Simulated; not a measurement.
# Si3: results and run times by method

Si3 has 3 atoms, and is taken here with a charge of −1 and with spin multiplicity 2. A run at the CCSD(T)/def2-TZVPPD level (144 basis functions) took 8.0 s, on 4 threads of an Arm Neoverse V2, building on an earlier run.

Neighbour distances: Si–Si 2.26 to 2.44 Å. Single points, computed with an electronic-structure code. Settings: unrestricted; no search from other starts; started from an earlier run. Each one ran with 4 threads of an Arm Neoverse V2.

| Method | Basis | Energy (hartree) | Correlation energy (hartree) | Wall time | Notes |
| --- | --- | --- | --- | --- | --- |
| PBE-D4 | def2-TZVPD (129 functions) | −868.04520 | – | 1.8 s |  |
| B97M-V | def2-TZVPD (129 functions) | −868.25174 | – | 6.5 s |  |
| r²SCAN-D4 | def2-TZVPD (129 functions) | −868.39084 | – | 4.6 s | also forces |
| HF | def2-TZVPD (129 functions) | −866.75183 | – | 2.3 s |  |
| B3LYP-D4 | def2-TZVPD (129 functions) | −868.52790 | – | 2.7 s |  |
| LC-ωPBE | def2-TZVPD (129 functions) | −868.14688 | – | 4.6 s |  |
| ωB97X-V | def2-TZVPD (129 functions) | −868.30505 | – | 14 s |  |
| MP2 | def2-TZVPD (129 functions) | −867.06844 | −0.31659 | 1.4 s | 15 frozen orbitals |
| RPA@PBE | def2-TZVPD (129 functions) | −867.27824 | −0.56291 | 2.2 s | 15 frozen orbitals |
| CCSD(T) | def2-TZVPPD (144 functions) | −867.12571 | −0.37375 | 8.0 s | 15 frozen orbitals |

No ratio to PBE-D4/def2-TZVPD is drawn for the higher levels, because of different settings or a start from an earlier run. The highest filled level lies above zero in at least one run, where the extra charge is then held only by the finite basis.

The CCSD(T)/def2-TZVPPD run was launched with `dft run in.yaml --threads 4 --pin off --events-out ev --progress --plain --max-ram 3916MiB`.

Times are wall-clock times, each measured once on a host shared with other jobs, which makes it rough. The times of the program are those of a development build of December 2026. Results belong to these settings; their convergence is not shown here.
